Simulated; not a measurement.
# Ru2Al2 at 3 levels of theory: results, times and hardware

Ru2Al2 has 4 atoms, and is taken here with a charge of +1 and with spin multiplicity 2. A run at the PBE0-D4/def2-TZVP level (154 basis functions) finished in 14 s, on 4 threads of an Arm Neoverse V1, building on an earlier run. Every run below took under a minute.

Neighbour distances: Ru–Ru 2.20 Å, Ru–Al 2.30 to 2.54 Å, Al–Al 2.59 Å. Single points, computed with an electronic-structure code. Settings: def2-TZVP (154 functions); unrestricted; no search from other starts; core potential; started from an earlier run. Each one ran with 4 threads of an Arm Neoverse V1.

| Method | Energy (hartree) | Wall time |
| --- | --- | --- |
| PBE-D4 | −674.22413 | 9.0 s |
| r²SCAN-D4 | −674.43421 | 26 s |
| PBE0-D4 | −674.13979 | 14 s |

No ratio to PBE-D4 is drawn for r²SCAN-D4 or PBE0-D4, because of a start from an earlier run. ⟨S²⟩ of the unrestricted determinant reaches 1.98, against 0.75 for a pure spin state.

The PBE0-D4 run was launched with `dft run in.yaml --threads 4 --pin off --events-out ev --progress --plain --max-ram 3916MiB`.

Times are wall-clock times, each measured once on a shared host, where other jobs can slow it. The program was a development build of December 2026, and later builds may differ in speed. The results hold for the settings shown, and need not be converged.
